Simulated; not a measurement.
# What PBE and CCSD(T) cost for Na3Cl2

Na3Cl2 has 5 atoms, and is taken here with a charge of +1 and with spin multiplicity 1. A run at the CCSD(T)/def2-TZVPP level (180 basis functions) finished in 57 s, on 4 threads of an Arm Neoverse V2, building on an earlier run. Every run below took under a minute.

Neighbour distances: Na–Cl 2.63 Å, Na–Na 3.46 Å. Single points, run with an electronic-structure code. Settings: no search from other starts; started from an earlier run. Each run used 4 threads of an Arm Neoverse V2.

| Method | Basis | Energy (hartree) | Correlation energy (hartree) | HOMO–LUMO gap (eV) | Wall time | Notes |
| --- | --- | --- | --- | --- | --- | --- |
| BLYP-D4 | def2-TZVP (170 functions) | −1407.37033 | – | 4.24 | 2.2 s |  |
| PBE-D4 | def2-TZVP (170 functions) | −1406.64273 | – | 4.46 | 2.1 s | also forces |
| r²SCAN-D4 | def2-TZVP (170 functions) | −1407.22722 | – | 5.49 | 3.6 s |  |
| PBE0-D4 | def2-TZVP (170 functions) | −1406.76573 | – | 6.43 | 2.5 s |  |
| ωB97M-V | def2-TZVP (170 functions) | −1407.28516 | – | 9.49 | 7.0 s |  |
| ωB97X-V | def2-TZVP (170 functions) | −1407.13414 | – | 10.23 | 5.5 s |  |
| MP2 | def2-TZVP (170 functions) | −1405.56951 | −0.88928 | – | 1.4 s | 13 frozen orbitals |
| CCSD(T) | def2-TZVPP (180 functions) | −1405.64617 | −0.96586 | – | 57 s | 13 frozen orbitals |

No ratio to PBE-D4/def2-TZVP is drawn for the higher levels, since the runs differ in settings.

The CCSD(T)/def2-TZVPP run was launched with `dft run in.yaml --threads 4 --pin off --events-out ev --progress --plain --max-ram 4787MiB`.

Times are wall-clock times, each measured once on a host shared with other jobs, which makes it rough. The program was a development build of December 2026, and later builds may differ in speed. The results hold for the settings shown, and need not be converged.
